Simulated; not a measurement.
# How long does r²SCAN take for C3H10AlO?

C3H10AlO has 15 atoms, and is taken here with a charge of +1 and with spin multiplicity 1. A run at the r²SCAN-D4/def2-SVP level (124 basis functions) needed 2.6 s, on 2 threads of an Arm Neoverse V1. Every run below took under ten seconds.

Neighbour distances include: Al–C 2.16 Å, C–C 1.37 to 1.46 Å, Al–H 1.53 Å, O–H 0.96 Å. No bond of normal length joins C3H8Al and H2O, which come within 2.53 Å. Single points, computed with an electronic-structure code. Hardware for each run: 2 threads of an Arm Neoverse V1.
- r²SCAN-D4 (def2-SVP, 124 functions; no search from other starts): 2.6 s; energy −437.32607 hartree
- HF (STO-3G, 39 functions): 0.20 s; energy −430.66058 hartree

No cost ratio is given, since the runs differ in settings.

The r²SCAN-D4/def2-SVP run was launched with `dft run input.yaml --threads 2 --pin off --max-ram 4350MiB --events-out events.jsonl --progress --plain --runs-dir runs`.

Each time is the wall time of a single run on a shared host, where other jobs can slow it. The times of the program are those of a development build of December 2026. Unless noted, its times include a search for a lower state from other starts. The results hold for the settings shown, and need not be converged.
